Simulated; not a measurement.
# What MP2 and CCSD(T) cost for C3H7BCa

C3H7BCa has 12 atoms, and is taken here as neutral and with spin multiplicity 1. A run at the CCSD(T)/def2-SVP level (115 basis functions) took 16 s, on 2 threads of an Arm Neoverse V1.

Neighbour distances include: Ca–C 2.55 to 2.70 Å, C–C 1.38 to 1.44 Å, B–C 1.49 Å, Ca–H 2.02 Å. Single points, computed with an electronic-structure code. Each one ran with 2 threads of an Arm Neoverse V1.
- MP2 (def2-TZVPP, 258 functions; 9 frozen orbitals): 8.7 s; energy −819.96014 hartree, correlation energy −0.82419 hartree
- CCSD(T) (def2-SVP, 115 functions; 9 frozen orbitals): 16 s; energy −819.60561 hartree, correlation energy −0.71231 hartree

No ratio is drawn from the two times, since the runs differ in settings.

The CCSD(T)/def2-SVP run was launched with `dft run input.yaml --threads 2 --pin off --max-ram 4350MiB --events-out events.jsonl --progress --plain --runs-dir runs`.

Times are wall-clock times, each measured once on a shared host, where other jobs can slow it. The times of the program are those of a development build of December 2026. Unless noted, its times include a search for a lower state from other starts. The results hold for the settings shown, and need not be converged.
